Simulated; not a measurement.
# Timings for C14H31BO2: PBE, PBE0 and more

C14H31BO2 (SMILES CCCCCCCCCCCCCCB(O)O) has 48 atoms, and is taken here as neutral and with spin multiplicity 3, which need not be its ground state. A run at the PBE0-D4/def2-TZVP level (713 basis functions) took 19 s, on one NVIDIA H100 GPU and 2 threads of an AMD EPYC 7R13 (Zen 3). Every run below took under a minute.

Neighbour distances include: B–O 1.36 to 1.37 Å, C–C 1.52 to 1.53 Å, B–C 1.59 Å, O–H 0.96 Å. Single points, computed with an electronic-structure code. Settings: unrestricted; no search from other starts. Each one ran with one NVIDIA H100 GPU and 2 threads of an AMD EPYC 7R13 (Zen 3).
- PBE-D4 (def2-TZVP, 713 functions; density fitting; started from an earlier run): 15 s; energy −726.65482 hartree
- HF (def2-SVP, 393 functions): 8.5 s; energy −721.91379 hartree
- PBE0-D4 (def2-TZVP, 713 functions; density fitting): 19 s; energy −726.73967 hartree

No ratio to PBE-D4/def2-TZVP is drawn for PBE0-D4/def2-TZVP, since the runs differ in settings.

The PBE0-D4/def2-TZVP run was launched with `dft run in.yaml --threads 2 --pin off --events-out ev --progress --plain --max-ram 32768MiB --backend cuda --devices 0, --max-vram 18GiB`.

Each time is the wall time of a single run on a shared host, where other jobs can slow it. Other jobs may have used the GPU too. The program was a development build of December 2026, and later builds may differ in speed. The results hold for the settings shown, and need not be converged.
